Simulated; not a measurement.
# Timings for Ta24HO60: PBEsol, HSE06 and more

The system is a supercell of composition Ta24HO60 with a charge of −1 per cell. A run at the HSE06 level (85 atoms, 1×1×1 k mesh) finished in 17 s, on one NVIDIA H100 GPU and 4 threads of an AMD EPYC 7R13 (Zen 3). Every run below took under a minute.

Cell: 85 atoms, edges of 13.272, 13.272 and 10.709 Å, angles of 90°, 90° and 50.9°, 17.22 Å³ per atom. Single points with forces, computed with an electronic-structure code. Settings: no spin polarisation. Each one ran with one NVIDIA H100 GPU and 4 threads of an AMD EPYC 7R13 (Zen 3).
- PBEsol (plane waves to 420 eV with PAW (an earlier set); 1×1×1 shifted mesh): 8.6 s; gap 2.46 eV, largest force 0.052 eV/Å
- r²SCAN (plane waves to 500 eV with PAW (an earlier set); 1×1×1 mesh): 9.2 s; gap 2.85 eV, largest force 0.239 eV/Å
- HSE06 (plane waves to 420 eV with PAW (an earlier set); 1×1×1 mesh): 17 s; gap 3.70 eV, largest force 0.452 eV/Å

No ratio to PBEsol is drawn for r²SCAN or HSE06, since the runs differ in settings.

Times are wall-clock times, each measured once on a host shared with other jobs, which makes it rough. Other jobs may have used the GPU too. The times of the program are those of a development build of December 2026. Gaps lie between the cell's highest filled and lowest empty level on the k mesh. The results hold for the settings shown, and need not be converged.
